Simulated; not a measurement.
# The cost of calculations on ZnSnP2

The system is a periodic cell of composition ZnSnP2. A run at the PBE0 level (64 atoms, 1×1×1 shifted k mesh) needed 13 min, on 7 threads of an Arm Neoverse V2.

Cell: 64 atoms, space group P1, edges of 11.525, 11.525 and 11.281 Å, angles of 90°, 23.41 Å³ per atom. Single points with forces, populations and analysis of states, run with an electronic-structure code. Settings: plane waves to 420 eV with PAW; a 1×1×1 shifted k mesh; no spin polarisation; symmetry off. Each run used 7 threads of an Arm Neoverse V2.
- PBEsol (also stress): 65 s; gap 1.07 eV, largest force 2.823 eV/Å
- PBE0: 13 min; gap 2.61 eV, largest force 3.026 eV/Å

No ratio is drawn from the two times, since the runs differ in settings. From PBEsol to PBE0 the gap goes from 1.07 to 2.61 eV. The forces show that the atoms are well away from equilibrium.

Times are wall-clock times, each measured once on a shared host, where other jobs can slow it. The program was a development build of December 2026, and later builds may differ in speed. Gaps are read on the k mesh, which can miss the band edges. Results belong to these settings; their convergence is not shown here.
